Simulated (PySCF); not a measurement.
# What BHandHLYP and PBE0 cost for C2H12AlNOSi

C2H12AlNOSi (SMILES C[O][AlH-]([NH3+])[CH2][SiH3]) has 18 atoms, and is taken here as neutral and with spin multiplicity 1. An NMR calculation at the PBE0/pcSseg-1 level (176 basis functions) finished in 23 s in PySCF, on 1 thread of an Arm Neoverse V1. Every run below took under a minute.

Neighbour distances include: Al–O 1.66 Å, Al–N 2.09 Å, Si–C 1.89 Å, Al–C 2.02 Å. NMR calculations with field gradients, computed with PySCF 2.14.0 (with in-house routines). Settings: pcSseg-1 (176 functions); density fitting. Hardware for each run: 1 thread of an Arm Neoverse V1.

| Method | Mean C shielding (ppm) | Mean H shielding (ppm) | HOMO–LUMO gap (eV) | Wall time | Notes |
| --- | --- | --- | --- | --- | --- |
| BHandHLYP | 168.6 | 29.23 | 9.69 | 23 s | continuum solvent, dichloromethane |
| PBE0 | 167.6 | 29.04 | 6.88 | 23 s |  |

No ratio is drawn from the two times, since the runs differ in settings.

Times are wall-clock times, each measured once on a host shared with other jobs, which makes it rough. The results hold for the settings shown, and need not be converged.
